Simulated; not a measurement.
# The cost of calculations on C4H4N2S

C4H4N2S (SMILES C=Nc1cscn1) has 11 atoms, and is taken here as neutral and with spin multiplicity 1. A run at the CCSD(T)/def2-SVP level (122 basis functions) finished in 24 s, on 2 threads of an Intel Xeon at 2.7 GHz. Every run below took under a minute.

Neighbour distances: C–S 1.72 to 1.76 Å, C–N 1.28 to 1.39 Å, C–C 1.39 Å, C–H 1.10 to 1.11 Å. Single points, computed with an electronic-structure code. Each run used 2 threads of an Intel Xeon at 2.7 GHz.

| Method | Basis | Energy (hartree) | Correlation energy (hartree) | Wall time | Notes |
| --- | --- | --- | --- | --- | --- |
| MP2 | def2-TZVPP (284 functions) | −661.49241 | −1.20068 | 15 s | 11 frozen orbitals |
| CCSD(T) | def2-SVP (122 functions) | −660.91012 | −1.05736 | 24 s | 11 frozen orbitals |

No ratio is drawn from the two times, since the runs differ in settings.

Another geometry was used too. Neighbour distances: C–S 1.71 to 1.75 Å, C–N 1.26 to 1.37 Å, C–C 1.37 Å, C–H 1.07 to 1.09 Å. Single point, computed with an electronic-structure code. Settings: def2-SVP (122 functions); no search from other starts. r²SCAN-D4 took 2.3 s on 2 threads of an Intel Xeon at 2.7 GHz. Result: energy −661.99768 hartree.

The CCSD(T)/def2-SVP run was launched with `dft run input.yaml --threads 2 --pin off --max-ram 4350MiB --events-out events.jsonl --progress --plain --runs-dir runs`.

Times are wall-clock times, each measured once on a shared host, where other jobs can slow it. The times of the program are those of a development build of December 2026. Unless noted, its times include a search for a lower state from other starts. Results belong to these settings; their convergence is not shown here.
